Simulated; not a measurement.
# What HF and r²SCAN cost for CH7BInN

CH7BInN (SMILES C[BH2-][In+][NH2]) has 11 atoms, and is taken here as neutral and with spin multiplicity 1. A run at the r²SCAN-D4/def2-SVP level (103 basis functions) finished in 1.7 s, on 2 threads of an Arm Neoverse V2. Every run below took under ten seconds.

Neighbour distances include: In–N 2.10 Å, In–B 2.76 Å, B–C 1.58 Å, N–H 1.01 Å. Single points, computed with an electronic-structure code. Each one ran with 2 threads of an Arm Neoverse V2.

| Method | Basis | Energy (hartree) | Wall time | Notes |
| --- | --- | --- | --- | --- |
| r²SCAN-D4 | def2-SVP (103 functions) | −311.93689 | 1.7 s | no search from other starts; core potential |
| HF | STO-3G (49 functions) | −5802.42398 | 0.34 s |  |

No cost ratio is given, since the runs differ in settings.

The r²SCAN-D4/def2-SVP run was launched with `dft run input.yaml --threads 2 --pin off --max-ram 4350MiB --events-out events.jsonl --progress --plain --runs-dir runs`.

Each time is the wall time of a single run on a host shared with other jobs, which makes it rough. The program was a development build of December 2026, and later builds may differ in speed. Unless noted, its times include a search for a lower state from other starts. The results hold for the settings shown, and need not be converged.
